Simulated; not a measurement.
In4Sb3As at 2 levels of theory: results, times and hardware

The system is a periodic cell of composition In4Sb3As. A run at the HSE06 level (64 atoms, 1×1×1 shifted k mesh) finished in 89 s, on one NVIDIA GB300 GPU and 8 threads of an Arm Neoverse V2. Every run below took under five minutes.

Cell: 64 atoms, space group P1, edges of 12.819 Å, angles of 90°, 32.92 Å³ per atom. Single point with forces, populations and analysis of states, run with an electronic-structure code. Settings: plane waves to 420 eV with PAW; a 1×1×1 shifted k mesh; no spin polarisation; symmetry off. HSE06 took 89 s on one NVIDIA GB300 GPU and 8 threads of an Arm Neoverse V2. Result: largest force 0.028 eV/Å.

At one k point in this cell, the results of HSE06 may be off.

Starting cell: 64 atoms, space group P1, edges of 12.824 Å, angles of 90°, 32.95 Å³ per atom. Relaxation of the atoms and part of the cell, computed with an electronic-structure code. Further output: populations. Settings: plane waves to 420 eV with PAW; a 1×1×1 shifted k mesh; no spin polarisation; symmetry off. PBEsol took 13 s on one NVIDIA GB300 GPU and 8 threads of an Arm Neoverse V2. Result: relaxed volume 32.92 Å³/atom, gap 0.68 eV.

The HSE06 run was launched with:
    dft run in.yaml --threads 8 --pin off --max-ram 118750MiB --runs-dir r --events-out ev --progress --plain --backend cuda --devices 0,

Each time is the wall time of a single run on a host shared with other jobs, which makes it rough. Other jobs may have used the GPU too. The program was a development build of December 2026, and later builds may differ in speed. Gaps are read on the k mesh, which can miss the band edges. The results hold for the settings shown, and need not be converged.
